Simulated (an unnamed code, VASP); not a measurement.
# Timings for BaReO3: PBEsol and r²SCAN

The system is a crystal of composition BaReO3. A relaxation of cell and atoms at the r²SCAN level (5 atoms, 6×6×6 k mesh) finished in 43 s in the unnamed code, on 2 threads of an Arm Neoverse V2, building on an earlier run.

Starting cell: 5 atoms, space group Pm-3m, edges of 4.019 Å, angles of 90°, 12.98 Å³ per atom. Relaxation of cell and atoms, computed with the unnamed code. Further output: DOS, Bader charges, populations and fields on a grid. Settings: plane waves to 500 eV with PAW; a 6×6×6 k mesh; spin-polarised; started from an earlier run. r²SCAN took 43 s on 2 threads of an Arm Neoverse V2. Result: relaxed volume 13.09 Å³/atom, no gap, net moment 1.50 μB.

Starting cell: 5 atoms, space group Pm-3m, edges of 4.060 Å, angles of 90°, 13.38 Å³ per atom. Relaxation of cell and atoms, computed with VASP 6.6.1. Settings: plane waves to 700 eV with PAW (Ba_sv, O, Re_sv_GW); a 6×6×6 k mesh; no spin polarisation. PBEsol result: relaxed volume 12.80 Å³/atom, no gap.

The r²SCAN run was launched with `dft run input.yaml --threads 2 --pin off --max-ram 4096MiB --backend cpu --events-out ev --progress --plain --runs-dir out`.

Each time is the wall time of a single run on a shared host, where other jobs can slow it. The unnamed code was a development build of December 2026, and later builds may differ in speed. The results hold for the settings shown, and need not be converged.
